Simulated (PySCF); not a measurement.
CNSTl at 4 levels of theory: results, times and hardware

CNSTl has 4 atoms, and is taken here as neutral and with spin multiplicity 1. A run at the CAM-B3LYP level (72 basis functions) needed 2.2 s in PySCF, on 2 threads of an Arm Neoverse V2, building on an earlier run. Every run below took under ten seconds.

Neighbour distances: Tl–N 2.28 Å, C–S 1.60 Å, C–N 1.21 Å. Single points with forces, run with PySCF 2.14.0. Settings: Tl def2-SVP with ECP60, N def2-SVP, C def2-SVP, S def2-SVP (72 functions); density fitting; started from an earlier run. Each run used 2 threads of an Arm Neoverse V2.

Method     Energy (hartree)  HOMO–LUMO gap (eV)  Dipole (D)  Wall time
BLYP       −663.38062        2.29                5.79        1.7 s
M06-L      −663.52531        2.94                7.16        2.4 s
CAM-B3LYP  −663.33248        5.83                7.07        2.2 s
ωB97X      −663.40821        7.73                7.55        2.2 s

No ratio to BLYP is drawn for M06-L, CAM-B3LYP or ωB97X, because of a start from an earlier run.

The CAM-B3LYP run was launched with:
    OMP_NUM_THREADS=2 python run.py

Each time is the wall time of a single run on a shared host, where other jobs can slow it. The results hold for the settings shown, and need not be converged.
